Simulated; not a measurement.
What PBE and PBE-QIDH cost for C7H19NV

C7H19NV has 28 atoms, and is taken here with a charge of −1 and with spin multiplicity 1. A run at the PBE-QIDH/def2-TZVP level (407 basis functions) finished in 52 s, on 6 threads of an Intel Xeon at 2.5 GHz, building on an earlier run. Every run below took under a minute.

Neighbour distances include: V–N 1.82 Å, V–C 2.03 to 2.84 Å, C–N 1.46 Å, C–C 1.53 Å. Single points, run with an electronic-structure code. Settings: def2-TZVP (407 functions); no search from other starts. Each one ran with 6 threads of an Intel Xeon at 2.5 GHz.

Method    Energy (hartree)  HOMO–LUMO gap (eV)  Wall time  Notes
PBE-D4    −1276.35977       –                   18 s       started from an earlier run
PBE0-D4   −1276.40524       2.38                27 s
PBE-QIDH  −1276.17357       –                   52 s       13 frozen orbitals; started from an earlier run

No ratio to PBE-D4 is drawn for PBE0-D4 or PBE-QIDH, because of different settings or a start from an earlier run. The highest filled level lies above zero in at least one run, where the extra charge is then held only by the finite basis.

The PBE-QIDH run was launched with:
    dft run in.yaml --threads 6 --pin off --events-out ev --progress --plain --max-ram 7833MiB

Each time is the wall time of a single run on a host shared with other jobs, which makes it rough. The times of the program are those of a development build of December 2026. Results belong to these settings; their convergence is not shown here.
